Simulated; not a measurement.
Timings for In7As7H20: PBE and PBE0

In7As7H20 has 34 atoms, and is taken here as neutral and with spin multiplicity 3, which need not be its ground state. A run at the PBE0-D4/def2-SVP level (506 basis functions) finished in 31 s, on one NVIDIA H100 GPU and 2 threads of an AMD EPYC 7R13 (Zen 3). Every run below took under a minute.

Neighbour distances: In–In 3.27 Å, In–As 2.64 to 2.75 Å, In–H 1.73 to 1.99 Å, As–H 1.53 to 1.54 Å. Single points, computed with an electronic-structure code. Settings: def2-SVP (506 functions); unrestricted; no search from other starts; density fitting; core potential. Each one ran with one NVIDIA H100 GPU and 2 threads of an AMD EPYC 7R13 (Zen 3).

Method   Energy (hartree)  Wall time  Notes
PBE-D4   −16989.91760      18 s       started from an earlier run
PBE0-D4  −16990.38834      31 s

No ratio is drawn from the two times, since the runs differ in settings.

The PBE0-D4 run was launched with:
    dft run in.yaml --threads 2 --pin off --events-out ev --progress --plain --max-ram 32768MiB --backend cuda --devices 0, --max-vram 18GiB

Times are wall-clock times, each measured once on a shared host, where other jobs can slow it. Other jobs may have used the GPU too. The program was a development build of December 2026, and later builds may differ in speed. Results belong to these settings; their convergence is not shown here.
